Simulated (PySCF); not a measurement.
# C2HO3Re at 2 levels of theory: results, times and hardware

C2HO3Re (SMILES C#[C][Re](=[O])(=[O])=[O]) has 7 atoms, and is taken here as neutral and with spin multiplicity 1. A run at the B3LYP-D3(BJ)/ma-def2-SVP level (131 basis functions) needed 5.1 s in PySCF, on 1 thread of an Arm Neoverse V1. Every run below took under ten seconds.

Neighbour distances: Re–O 1.72 Å, Re–C 2.01 Å, C–C 1.23 Å, C–H 1.08 Å. Single points, run with PySCF 2.14.0 (with in-house routines). Settings: density fitting; core potential. Hardware for each run: 1 thread of an Arm Neoverse V1.

| Method | Basis | Energy (hartree) | HOMO–LUMO gap (eV) | Dipole (D) | Wall time |
| --- | --- | --- | --- | --- | --- |
| B3LYP-D3(BJ) | ma-def2-SVP (131 functions) | −380.61308 | 5.21 | 4.00 | 5.1 s |
| BHandHLYP | def2-SVP (107 functions) | −380.19555 | 7.62 | 4.16 | 3.3 s |

No cost ratio is given, since the runs differ in settings.

Times are wall-clock times, each measured once on a host shared with other jobs, which makes it rough. Results belong to these settings; their convergence is not shown here.
